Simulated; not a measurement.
C5H7FO2S at 2 levels of theory: results, times and hardware

C5H7FO2S (SMILES O=S1(=O)C=CCCC1F) has 16 atoms, and is taken here as neutral and with spin multiplicity 1. A run at the r²SCAN-D4/def2-SVP level (165 basis functions) took 3.0 s, on 4 threads of an Arm Neoverse V1. Every run below took under ten seconds.

Neighbour distances include: S–O 1.43 Å, C–S 1.79 to 1.85 Å, C–F 1.36 Å, C–C 1.32 to 1.53 Å. Single points, computed with an electronic-structure code. Each one ran with 4 threads of an Arm Neoverse V1.

Method     Basis                     Energy (hartree)  Wall time  Notes
r²SCAN-D4  def2-SVP (165 functions)  −842.41451        3.0 s      no search from other starts
HF         STO-3G (56 functions)     −829.57953        0.30 s

No ratio is drawn from the two times, since the runs differ in settings.

The r²SCAN-D4/def2-SVP run was launched with:
    dft run input.yaml --threads 4 --pin off --max-ram 7830MiB --events-out events.jsonl --progress --plain --runs-dir runs

Each time is the wall time of a single run on a shared host, where other jobs can slow it. The program was a development build of December 2026, and later builds may differ in speed. Unless noted, its times include a search for a lower state from other starts. The results hold for the settings shown, and need not be converged.
